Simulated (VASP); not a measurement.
# BaN at 2 levels of theory: results, times and hardware

The system is a crystal of composition BaN. A run at the r²SCAN level (2 atoms, 5×5×5 k mesh) needed 55 s in VASP, with 1 MPI rank on an AMD EPYC 7R13 (Zen 3). Every run below took under five minutes.

Starting cell: 2 atoms, space group F-43m, edges of 4.270 Å, angles of 60°, 27.53 Å³ per atom. Relaxation of cell and atoms, run with VASP 6.6.1. Settings: plane waves to 600 eV with PAW (Ba_sv, N); a 12×12×12 k mesh; no spin polarisation. PBE took 98 s with 1 MPI rank on an AMD EPYC 7R13 (Zen 3). Result: relaxed volume 28.63 Å³/atom, no gap.

Another cell: 2 atoms, space group F-43m, edges of 4.270 Å, angles of 60°, 27.52 Å³ per atom. Single point, computed with VASP 6.6.1. Settings: plane waves to 660 eV with PAW (Ba_sv, N); a 5×5×5 k mesh; no spin polarisation. r²SCAN took 55 s with 1 MPI rank on an AMD EPYC 7R13 (Zen 3). Result: no gap, pressure 1.3 GPa.

The time of r²SCAN includes a first step with PBE, which took 13 s. A busy host probably lengthened the run of r²SCAN.

Each step of the r²SCAN run was launched with `mpirun -np 1 vasp_std > vasp.out`.

Times are wall-clock times, each measured once on a host shared with other jobs, which makes it rough. The results hold for the settings shown, and need not be converged.
